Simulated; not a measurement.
CH8AlNO at 12 levels of theory: results, times and hardware

CH8AlNO has 12 atoms, and is taken here as neutral and with spin multiplicity 1. A run at the CCSD(T)/def2-TZVPP level (247 basis functions) finished in 2.7 min, on 4 threads of an Arm Neoverse N1. Every run below took under five minutes.

Neighbour distances include: Al–O 1.88 Å, Al–N 1.77 Å, Al–C 1.95 Å, Al–H 1.78 to 1.82 Å. The geometry comes from a search for a transition state. Single points, computed with an electronic-structure code. Hardware for each run: 4 threads of an Arm Neoverse N1.

Method     Basis                       Energy (hartree)  Correlation energy (hartree)  HOMO–LUMO gap (eV)  Wall time  Notes
BLYP-D4    def2-TZVPP (247 functions)  −415.40560        –                             –                   2.8 s
PBE-D4     def2-TZVPP (247 functions)  −415.10816        –                             –                   2.8 s
B97M-V     def2-TZVPP (247 functions)  −415.36067        –                             –                   12 s
r²SCAN-D4  def2-TZVPP (247 functions)  −415.33367        –                             –                   5.5 s
HF         STO-3G (32 functions)       −408.63471        –                             –                   0.15 s
B3LYP-D4   def2-TZVPP (247 functions)  −415.49507        –                             –                   3.5 s
PBE0-D4    def2-TZVPP (247 functions)  −415.14179        –                             7.30                3.9 s
ωB97M-V    def2-TZVPP (247 functions)  −415.34985        –                             –                   12 s
B2PLYP     def2-TZVPP (247 functions)  −415.19770        –                             –                   7.5 s      8 frozen orbitals
MP2        def2-QZVPP (481 functions)  −414.69664        −0.81946                      –                   29 s       8 frozen orbitals
RPA@PBE    def2-TZVPP (247 functions)  −415.06732        −1.25259                      –                   8.5 s      8 frozen orbitals
CCSD(T)    def2-TZVPP (247 functions)  −414.68836        −0.82776                      –                   2.7 min    8 frozen orbitals

On like hardware and at like settings, B2PLYP/def2-TZVPP took about 2.7 times as long as PBE-D4/def2-TZVPP, RPA@PBE/def2-TZVPP about 3.0 times and CCSD(T)/def2-TZVPP about 57 times. No ratio to PBE-D4/def2-TZVPP is drawn for MP2/def2-QZVPP, since the runs differ in settings.

The CCSD(T)/def2-TZVPP run was launched with:
    dft run in.yaml --threads 4 --pin off --events-out ev --progress --plain --max-ram 9574MiB

Each time is the wall time of a single run on a host shared with other jobs, which makes it rough. The program was a development build of December 2026, and later builds may differ in speed. Unless noted, its times include a search for a lower state from other starts. The results hold for the settings shown, and need not be converged.
